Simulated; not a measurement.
# Timings for Cd6S5: PBE, PBE0 and more

Cd6S5 has 11 atoms, and is taken here as neutral and with spin multiplicity 1. A run at the PBE0-D4/def2-TZVP level (425 basis functions) finished in 52 s, on 4 threads of an Arm Neoverse V1, building on an earlier run.

Neighbour distances: Cd–Cd 2.75 to 3.24 Å, Cd–S 2.59 to 2.62 Å, S–S 2.07 to 2.17 Å. Single points, computed with an electronic-structure code. Settings: def2-TZVP (425 functions); no search from other starts; core potential; started from an earlier run. Each one ran with 4 threads of an Arm Neoverse V1.

| Method | Energy (hartree) | HOMO–LUMO gap (eV) | Dipole (D) | Wall time | Notes |
| --- | --- | --- | --- | --- | --- |
| PBE-D4 | −2997.07433 | 1.26 | 2.36 | 20 s | also forces |
| r²SCAN-D4 | −2998.05250 | 1.38 | – | 41 s |  |
| PBE0-D4 | −2997.12220 | 2.21 | – | 52 s |  |

No ratio to PBE-D4 is drawn for r²SCAN-D4 or PBE0-D4, since the runs differ in settings.

The PBE0-D4 run was launched with `dft run in.yaml --threads 4 --pin off --events-out ev --progress --plain --max-ram 6963MiB`.

Times are wall-clock times, each measured once on a host shared with other jobs, which makes it rough. The times of the program are those of a development build of December 2026. Results belong to these settings; their convergence is not shown here.
